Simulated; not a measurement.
The cost of calculations on LiBSiH4S

LiBSiH4S has 8 atoms, and is taken here as neutral and with spin multiplicity 1. A run at the CCSD(T)/def2-TZVPP level (190 basis functions) finished in 43 s, on 2 threads of an Arm Neoverse V2. Every run below took under a minute.

Neighbour distances include: Si–S 2.30 Å, B–S 1.75 Å, Li–S 2.63 Å, Li–Si 2.38 Å. Single points, run with an electronic-structure code. Settings: def2-TZVPP (190 functions). Each one ran with 2 threads of an Arm Neoverse V2.

Method     Energy (hartree)  Correlation energy (hartree)  HOMO–LUMO gap (eV)  Wall time  Notes
PBE-D4     −722.13617        –                             –                   2.3 s
r²SCAN-D4  −722.44587        –                             –                   4.8 s
B3LYP-D4   −722.58767        –                             –                   2.8 s
PBE0-D4    −722.20844        –                             4.03                3.0 s
ωB97M-V    −722.44779        –                             –                   10 s
CCSD(T)    −721.51131        −0.52707                      –                   43 s       11 frozen orbitals

At the same numerical settings on the same kind of machine, r²SCAN-D4 took about 2.0 times as long as PBE-D4, ωB97M-V about 4.3 times and CCSD(T) about 18 times.

The CCSD(T) run was launched with:
    dft run in.yaml --threads 2 --pin off --events-out ev --progress --plain --max-ram 4352MiB

Times are wall-clock times, each measured once on a shared host, where other jobs can slow it. The times of the program are those of a development build of December 2026. Unless noted, its times include a search for a lower state from other starts. The results hold for the settings shown, and need not be converged.
